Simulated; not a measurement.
How long does CCSD(T) take for CH9NO2Si2?

CH9NO2Si2 (SMILES CO[SiH2]N[SiH2]O) has 15 atoms, and is taken here as neutral and with spin multiplicity 1. A run at the CCSD(T)/def2-TZVPP level (334 basis functions) took 12 s, on one NVIDIA H100 GPU and 2 threads of an AMD EPYC 7R13 (Zen 3).

Neighbour distances include: Si–O 1.64 to 1.65 Å, Si–N 1.72 to 1.73 Å, C–O 1.41 Å, Si–H 1.48 to 1.49 Å. Single points, computed with an electronic-structure code. Each one ran with one NVIDIA H100 GPU and 2 threads of an AMD EPYC 7R13 (Zen 3).

Method     Basis                       Energy (hartree)  Correlation energy (hartree)  HOMO–LUMO gap (eV)  Dipole (D)  Wall time  Notes
PBE-D4     def2-TZVPP (334 functions)  −827.38779        –                             5.99                2.78        3.4 s      also forces
r²SCAN-D4  def2-TZVPP (334 functions)  −827.79486        –                             6.77                2.86        5.5 s      also forces
PBE0-D4    def2-TZVPP (334 functions)  −827.46020        –                             8.24                –           3.4 s
ωB97M-V    def2-TZVPP (334 functions)  −827.83942        –                             12.10               2.93        6.5 s      also forces
ωB97X-V    def2-TZVPP (334 functions)  −827.80531        –                             12.61               –           3.3 s
B2PLYP     def2-TZVPP (334 functions)  −827.55655        –                             –                   –           14 s       14 frozen orbitals
MP2        def2-QZVPP (638 functions)  −826.65908        −1.19489                      –                   –           10 s       14 frozen orbitals
CCSD(T)    def2-TZVPP (334 functions)  −826.63610        −1.20317                      –                   –           12 s       14 frozen orbitals

No ratio to PBE-D4/def2-TZVPP is drawn for the higher levels, because of different settings or a GPU on a shared host.

The CCSD(T)/def2-TZVPP run was launched with:
    dft run in.yaml --threads 2 --pin off --events-out ev --progress --plain --max-ram 32768MiB --backend cuda --devices 0, --max-vram 18GiB

Times are wall-clock times, each measured once on a shared host, where other jobs can slow it. Other jobs may have used the GPU too. The times of the program are those of a development build of December 2026. Unless noted, its times include a search for a lower state from other starts. Results belong to these settings; their convergence is not shown here.
